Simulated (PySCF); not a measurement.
# The cost of calculations on C3H3DyO2

C3H3DyO2 has 9 atoms, and is taken here with a charge of +1 and with spin multiplicity 1. A run at the TPSS level (116 basis functions) took 12 s in PySCF, on 2 threads of an AMD EPYC 7R13 (Zen 3), building on an earlier run. Every run below took under a minute.

Neighbour distances include: Dy–O 2.24 Å, Dy–C 3.25 Å, C–O 1.27 Å, C–C 1.40 Å. Single points with forces, computed with PySCF 2.14.0. Settings: Dy lcecp-0-SVP with ECP56, O def2-SVP, C def2-SVP, H def2-SVP (116 functions); density fitting; 10 f electrons in the core, outside the multiplicity; started from an earlier run. Hardware for each run: 2 threads of an AMD EPYC 7R13 (Zen 3).

| Method | Energy (hartree) | HOMO–LUMO gap (eV) | Wall time |
| --- | --- | --- | --- |
| BP86 | −297.23161 | 3.23 | 8.6 s |
| TPSS | −297.22806 | 3.24 | 12 s |

No cost ratio is given, because of a start from an earlier run.

The TPSS run was launched with `OMP_NUM_THREADS=2 python run.py`.

Times are wall-clock times, each measured once on a shared host, where other jobs can slow it. Results belong to these settings; their convergence is not shown here.
